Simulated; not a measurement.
# What PBE and r²SCAN cost for PbC2N6H5SBr

The system is a periodic cell of composition PbC2N6H5SBr. A run at the r²SCAN level (64 atoms, 3×3×4 k mesh) finished in 80 s, on 4 threads of an Intel Xeon 6975P-C (Granite Rapids). Every run below took under ten minutes.

Starting cell: 64 atoms, space group P2_1/c, edges of 9.818, 11.499 and 7.582 Å, angles of 90°, 106.2° and 90°, 12.84 Å³ per atom. Relaxation of the atoms, run with an electronic-structure code. Further output: populations, fields on a grid and field gradients. Settings: plane waves to 420 eV with PAW; a 3×3×4 k mesh; no spin polarisation. PBE took 7.6 min on 4 threads of an Intel Xeon 6975P-C (Granite Rapids). Result: gap 3.12 eV.

Cell: 64 atoms, space group P2_1/c, edges of 9.818, 11.499 and 7.582 Å, angles of 90°, 106.2° and 90°, 12.84 Å³ per atom. Single point with forces, stress, populations and field gradients, computed with an electronic-structure code. Settings: plane waves to 500 eV with PAW; a 3×3×4 k mesh; no spin polarisation. r²SCAN took 80 s on 4 threads of an Intel Xeon 6975P-C (Granite Rapids). Result: gap 3.43 eV, pressure −0.9 GPa, largest force 0.372 eV/Å.

The r²SCAN run was launched with `dft run input.yaml --threads 4 --pin off --max-ram 8192MiB --backend cpu --events-out ev --progress --plain --runs-dir out`.

Each time is the wall time of a single run on a host shared with other jobs, which makes it rough. The program was a development build of December 2026, and later builds may differ in speed. Gaps are read on the k mesh, which can miss the band edges. Results belong to these settings; their convergence is not shown here.
